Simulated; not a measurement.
How long does r²SCAN take for Rb2Sb4O11?

The system is a periodic cell of composition Rb2Sb4O11. A run at the r²SCAN level (34 atoms, 3×3×3 k mesh) needed 4.3 min, on 1 thread of an Arm Neoverse V1.

Starting cell: 34 atoms, space group C2/m, edges of 10.461, 10.461 and 7.211 Å, angles of 94.8°, 94.8° and 42.4°, 15.59 Å³ per atom. Relaxation of the atoms, computed with an electronic-structure code. Further output: populations, fields on a grid and field gradients. Settings: plane waves to 420 eV with PAW; a 3×3×3 k mesh; no spin polarisation. PBE took 8.5 min on 1 thread of an Arm Neoverse V1. Result: gap 2.18 eV.

Cell: 34 atoms, space group C2/m, edges of 10.461, 10.461 and 7.211 Å, angles of 94.8°, 94.8° and 42.4°, 15.59 Å³ per atom. Single point with forces, stress, populations and field gradients, computed with an electronic-structure code. Settings: plane waves to 500 eV with PAW; a 3×3×3 k mesh; no spin polarisation. r²SCAN took 4.3 min on 1 thread of an Arm Neoverse V1. Result: gap 2.75 eV, pressure −1.1 GPa, largest force 0.638 eV/Å.

The forces show that the atoms are well away from equilibrium.

The r²SCAN run was launched with:
    dft run input.yaml --threads 1 --pin off --max-ram 3072MiB --backend cpu --events-out ev --progress --plain --runs-dir out

Times are wall-clock times, each measured once on a host shared with other jobs, which makes it rough. The times of the program are those of a development build of December 2026. Gaps are read on the k mesh, which can miss the band edges. The results hold for the settings shown, and need not be converged.
